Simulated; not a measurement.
# CFSSe: results and run times by method

CFSSe (SMILES F[Se][C-]=S) has 4 atoms, and is taken here with a charge of −1 and with spin multiplicity 1. A run at the r²SCAN-D4/def2-SVPD level (111 basis functions) needed 1.8 s, on 2 threads of an Arm Neoverse V1.

Neighbour distances: Se–F 2.19 Å, C–Se 1.70 Å, C–S 1.59 Å. Single points, computed with an electronic-structure code. Each run used 2 threads of an Arm Neoverse V1.

| Method | Basis | Energy (hartree) | Wall time | Notes |
| --- | --- | --- | --- | --- |
| r²SCAN-D4 | def2-SVPD (111 functions) | −2937.13728 | 1.8 s | no search from other starts |
| HF | STO-3G (37 functions) | −2901.81550 | 0.20 s |  |

No cost ratio is given, since the runs differ in settings.

The r²SCAN-D4/def2-SVPD run was launched with `dft run input.yaml --threads 2 --pin off --max-ram 4350MiB --events-out events.jsonl --progress --plain --runs-dir runs`.

Times are wall-clock times, each measured once on a shared host, where other jobs can slow it. The times of the program are those of a development build of December 2026. Unless noted, its times include a search for a lower state from other starts. The results hold for the settings shown, and need not be converged.
